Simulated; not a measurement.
In4H4Se4: results and run times by method

In4H4Se4 has 12 atoms, and is taken here as neutral and with spin multiplicity 1. A run at the CCSD(T)/def2-SVP level (252 basis functions) took 19 s, on one NVIDIA H100 GPU and 2 threads of an AMD EPYC 7R13 (Zen 3), building on an earlier run. Every run below took under a minute.

Neighbour distances: In–Se 2.70 Å, In–H 1.73 Å. Single points, computed with an electronic-structure code. Settings: no search from other starts; core potential; started from an earlier run. Hardware for each run: one NVIDIA H100 GPU and 2 threads of an AMD EPYC 7R13 (Zen 3).

Method     Basis                      Energy (hartree)  Correlation energy (hartree)  HOMO–LUMO gap (eV)  Wall time  Notes
PBE-D4     def2-TZVP (416 functions)  −10368.13167      –                             3.81                3.0 s      density fitting
revPBE-D4  def2-TZVP (416 functions)  −10368.98088      –                             3.85                3.3 s      density fitting
r²SCAN-D4  def2-TZVP (416 functions)  −10369.80307      –                             4.25                3.3 s      density fitting
HF         def2-TZVP (416 functions)  −10358.92270      –                             10.53               4.9 s      density fitting; also forces
BHLYP-D4   def2-TZVP (416 functions)  −10369.21868      –                             7.21                4.0 s      density fitting
PBE0-D4    def2-TZVP (416 functions)  −10368.44120      –                             5.56                8.5 s      density fitting; also forces
MP2        def2-TZVP (416 functions)  −10361.14392      −2.22092                      –                   7.5 s      52 frozen orbitals
RPA@PBE    def2-TZVP (416 functions)  −10361.93887      −3.19117                      –                   18 s       52 frozen orbitals
CCSD(T)    def2-SVP (252 functions)   −10359.08161      −1.37387                      –                   19 s       52 frozen orbitals

No ratio to PBE-D4/def2-TZVP is drawn for the higher levels, because of different settings or a start from an earlier run.

The CCSD(T)/def2-SVP run was launched with:
    dft run in.yaml --threads 2 --pin off --events-out ev --progress --plain --max-ram 32768MiB --backend cuda --devices 0, --max-vram 18GiB

Times are wall-clock times, each measured once on a host shared with other jobs, which makes it rough. Other jobs may have used the GPU too. The program was a development build of December 2026, and later builds may differ in speed. Results belong to these settings; their convergence is not shown here.
